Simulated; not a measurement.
# The cost of calculations on Si3H4Cl2

Si3H4Cl2 (SMILES [SiH3][Si][SiH](Cl)Cl) has 9 atoms, and is taken here as neutral and with spin multiplicity 1. A run at the r²SCAN-D4/def2-SVP level (110 basis functions) finished in 1.1 s, on 2 threads of an Intel Xeon 6975P-C (Granite Rapids). Every run below took under ten seconds.

Neighbour distances: Si–Cl 2.05 to 2.12 Å, Si–Si 2.30 to 2.34 Å, Si–H 1.47 Å. Single points, computed with an electronic-structure code. Each run used 2 threads of an Intel Xeon 6975P-C (Granite Rapids).
- r²SCAN-D4 (def2-SVP, 110 functions; no search from other starts): 1.1 s; energy −1790.61298 hartree, HOMO–LUMO gap 1.84 eV
- HF (STO-3G, 49 functions): 0.16 s; energy −1768.35723 hartree

No cost ratio is given, since the runs differ in settings.

The r²SCAN-D4/def2-SVP run was launched with `dft run input.yaml --threads 2 --pin off --max-ram 4350MiB --events-out events.jsonl --progress --plain --runs-dir runs`.

Each time is the wall time of a single run on a shared host, where other jobs can slow it. The times of the program are those of a development build of December 2026. Unless noted, its times include a search for a lower state from other starts. Results belong to these settings; their convergence is not shown here.
